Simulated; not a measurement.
# What PBE and CCSD(T) cost for BSiNH

BSiNH has 4 atoms, and is taken here as neutral and with spin multiplicity 4, which need not be its ground state. A run at the CCSD(T)/def2-QZVPP level (214 basis functions) took 50 s, on 4 threads of an Arm Neoverse V2. Every run below took under five minutes.

Neighbour distances: B–Si 1.99 Å, B–N 1.25 Å, N–H 0.99 Å. Single points, computed with an electronic-structure code. Settings: unrestricted.

| Method | Basis | Energy (hartree) | Correlation energy (hartree) | Wall time | Hardware | Notes |
| --- | --- | --- | --- | --- | --- | --- |
| PBE | cc-pVDZ (51 functions) | −369.31335 | – | 6.0 s | 1 thread, Intel Xeon at 2.5 GHz |  |
| B97M-V | cc-pVDZ (51 functions) | −369.49133 | – | 16 s | 1 thread, Intel Xeon at 2.5 GHz |  |
| r²SCAN | cc-pVDZ (51 functions) | −369.49609 | – | 5.5 s | 1 thread, Intel Xeon at 2.5 GHz |  |
| HF | cc-pVDZ (51 functions) | −368.56201 | – | 2.5 s | 1 thread, Intel Xeon at 2.5 GHz |  |
| B3LYP | cc-pVDZ (51 functions) | −369.57969 | – | 4.1 s | 1 thread, Intel Xeon at 2.5 GHz |  |
| PBE0 | cc-pVDZ (51 functions) | −369.34496 | – | 4.3 s | 1 thread, Intel Xeon at 2.5 GHz |  |
| ωB97M-V | cc-pVDZ (51 functions) | −369.50996 | – | 12 s | 1 thread, Intel Xeon at 2.5 GHz |  |
| B2PLYP | cc-pVDZ (51 functions) | −369.35744 | – | 8.5 s | 1 thread, Intel Xeon at 2.5 GHz | 7 frozen orbitals |
| MP2 | cc-pVDZ (51 functions) | −368.84608 | −0.28407 | 7.5 s | 1 thread, Intel Xeon at 2.5 GHz | 7 frozen orbitals; also forces |
| RPA@PBE | cc-pVDZ (51 functions) | −369.01373 | −0.48019 | 11 s | 1 thread, Intel Xeon at 2.5 GHz | 7 frozen orbitals |
| CCSD(T) | cc-pVDZ (51 functions) | −368.88220 | −0.32019 | 23 s | 1 thread, Intel Xeon at 2.5 GHz | 7 frozen orbitals |
| CCSD(T) | def2-TZVPP (118 functions) | −368.97672 | −0.38536 | 12 s | 1 × NVIDIA H100 + 2 threads, AMD EPYC 7R13 (Zen 3) | 7 frozen orbitals |
| CCSD(T) | def2-QZVPP (214 functions) | −369.00945 | −0.40663 | 50 s | 4 threads, Arm Neoverse V2 | 7 frozen orbitals |
| CCSDT(Q) | cc-pVDZ (51 functions) | −368.88459 | −0.32258 | 2.5 min | 1 thread, Intel Xeon at 2.5 GHz | 7 frozen orbitals |

No ratio to PBE/cc-pVDZ is drawn for the higher levels, because of different hardware or settings or searches for a lower state. CCSDT(Q)/cc-pVDZ lies 2.39 millihartree below CCSD(T)/cc-pVDZ. A busy host probably lengthened the runs of HF/cc-pVDZ, MP2/cc-pVDZ and CCSD(T)/cc-pVDZ.

The CCSD(T)/def2-QZVPP run was launched with `dft run in.yaml --threads 4 --pin off --events-out ev --progress --plain --max-ram 9574MiB`.

Each time is the wall time of a single run on a shared host, where other jobs can slow it. Other jobs may have used the GPU too. The program was a development build of December 2026, and later builds may differ in speed. Unless noted, its times include a search for a lower state from other starts. The results hold for the settings shown, and need not be converged.
